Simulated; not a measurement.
How long does CCSD(T) take for Si2Se?

Si2Se has 3 atoms, and is taken here as neutral and with spin multiplicity 1. A run at the CCSD(T)/def2-TZVPP level (132 basis functions) took 2.6 s, on 4 threads of an Arm Neoverse V2, building on an earlier run.

Neighbour distances: Si–Se 2.30 Å, Si–Si 2.42 Å. Single points, computed with an electronic-structure code. Settings: no search from other starts. Each run used 4 threads of an Arm Neoverse V2.

Method        Basis                       Energy (hartree)  Correlation energy (hartree)  HOMO–LUMO gap (eV)  Dipole (D)  Wall time  Notes
PBE-D4        def2-TZVP (122 functions)   −2979.89931       –                             1.07                –           0.60 s     started from an earlier run
r²SCAN-D4     def2-TZVP (122 functions)   −2980.47154       –                             1.26                0.38        1.7 s      started from an earlier run; also forces
HF            6-31G (53 functions)        −2977.21871       –                             7.45                –           0.25 s
CAM-B3LYP-D4  def2-TZVP (122 functions)   −2980.66523       –                             4.95                –           1.1 s      started from an earlier run
LC-ωPBE       def2-TZVP (122 functions)   −2979.98899       –                             7.16                –           0.95 s     started from an earlier run
ωB97X-V       def2-TZVP (122 functions)   −2980.20981       –                             6.82                –           2.2 s      started from an earlier run
B2PLYP        def2-TZVP (122 functions)   −2979.92146       –                             –                   –           1.6 s      19 frozen orbitals; started from an earlier run
MP2           def2-TZVP (122 functions)   −2978.15879       −0.45595                      –                   –           0.75 s     19 frozen orbitals; started from an earlier run
RPA@PBE       def2-TZVP (122 functions)   −2978.39789       −0.73804                      –                   –           1.2 s      19 frozen orbitals; started from an earlier run
CCSD(T)       def2-TZVPP (132 functions)  −2978.21024       −0.50721                      –                   –           2.6 s      19 frozen orbitals; started from an earlier run

No ratio to PBE-D4/def2-TZVP is drawn for the higher levels, because of different settings or a start from an earlier run.

The CCSD(T)/def2-TZVPP run was launched with:
    dft run in.yaml --threads 4 --pin off --events-out ev --progress --plain --max-ram 3916MiB

Times are wall-clock times, each measured once on a host shared with other jobs, which makes it rough. The program was a development build of December 2026, and later builds may differ in speed. The results hold for the settings shown, and need not be converged.
